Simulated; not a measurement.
# What HF and r²SCAN cost for C3H3O

C3H3O (SMILES C=O.[C-]#C) has 7 atoms, and is taken here with a charge of −1 and with spin multiplicity 1. A run at the r²SCAN-D4/def2-SVPD level (107 basis functions) needed 1.3 s, on 2 threads of an Arm Neoverse V1.

Neighbour distances: C–O 1.23 Å, C–C 1.24 Å, C–H 1.08 to 1.11 Å. No bond of normal length joins CH2O and C2H, which come within 2.03 Å. Single points, run with an electronic-structure code. Hardware for each run: 2 threads of an Arm Neoverse V1.

| Method | Basis | Energy (hartree) | Wall time | Notes |
| --- | --- | --- | --- | --- |
| r²SCAN-D4 | def2-SVPD (107 functions) | −190.93081 | 1.3 s | no search from other starts |
| HF | STO-3G (23 functions) | −187.38551 | 0.14 s |  |

No ratio is drawn from the two times, since the runs differ in settings.

The r²SCAN-D4/def2-SVPD run was launched with `dft run input.yaml --threads 2 --pin off --max-ram 4350MiB --events-out events.jsonl --progress --plain --runs-dir runs`.

Times are wall-clock times, each measured once on a shared host, where other jobs can slow it. The times of the program are those of a development build of December 2026. Unless noted, its times include a search for a lower state from other starts. Results belong to these settings; their convergence is not shown here.
